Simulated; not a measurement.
# The cost of calculations on CH5NO2S

CH5NO2S has 10 atoms, and is taken here as neutral and with spin multiplicity 1. A run at the CCSD(T)/def2-TZVPP level (236 basis functions) needed 1.8 min, on 4 threads of an Arm Neoverse V2.

Neighbour distances: C–S 1.72 Å, C–O 1.23 to 1.34 Å, O–H 0.97 Å, N–H 1.01 to 1.21 Å. No bond of normal length joins NH4 and CHO2S, which come within 1.74 Å. The geometry comes from a search for a transition state. Single points, computed with an electronic-structure code. Each one ran with 4 threads of an Arm Neoverse V2.

| Method | Basis | Energy (hartree) | Correlation energy (hartree) | HOMO–LUMO gap (eV) | Wall time | Notes |
| --- | --- | --- | --- | --- | --- | --- |
| LDA | def2-TZVPP (236 functions) | −641.40879 | – | – | 0.90 s |  |
| PBE-D4 | def2-TZVPP (236 functions) | −644.22248 | – | – | 1.4 s |  |
| B97M-V | def2-TZVPP (236 functions) | −644.48890 | – | – | 5.5 s |  |
| r²SCAN-D4 | def2-TZVPP (236 functions) | −644.50224 | – | – | 2.8 s |  |
| HF | STO-3G (34 functions) | −634.82507 | – | – | 0.10 s |  |
| B3LYP-D4 | def2-TZVPP (236 functions) | −644.67981 | – | – | 1.8 s |  |
| PBE0-D4 | def2-TZVPP (236 functions) | −644.24827 | – | 6.70 | 1.9 s |  |
| ωB97M-V | def2-TZVPP (236 functions) | −644.54024 | – | – | 5.5 s |  |
| PBE-QIDH | def2-TZVPP (236 functions) | −644.11794 | – | – | 3.6 s | 9 frozen orbitals |
| MP2 | def2-QZVPP (448 functions) | −643.76040 | −1.13460 | – | 15 s | 9 frozen orbitals |
| RPA@PBE | def2-TZVPP (236 functions) | −644.18074 | −1.64426 | – | 4.1 s | 9 frozen orbitals |
| CCSD(T) | def2-TZVPP (236 functions) | −643.72544 | −1.12205 | – | 1.8 min | 9 frozen orbitals |

With matching settings and hardware, PBE-QIDH/def2-TZVPP took about 2.7 times as long as PBE-D4/def2-TZVPP, RPA@PBE/def2-TZVPP about 3.0 times and CCSD(T)/def2-TZVPP about 80 times. No ratio to PBE-D4/def2-TZVPP is drawn for MP2/def2-QZVPP, since the runs differ in settings.

The CCSD(T)/def2-TZVPP run was launched with `dft run in.yaml --threads 4 --pin off --events-out ev --progress --plain --max-ram 9574MiB`.

Each time is the wall time of a single run on a host shared with other jobs, which makes it rough. The program was a development build of December 2026, and later builds may differ in speed. Unless noted, its times include a search for a lower state from other starts. The results hold for the settings shown, and need not be converged.
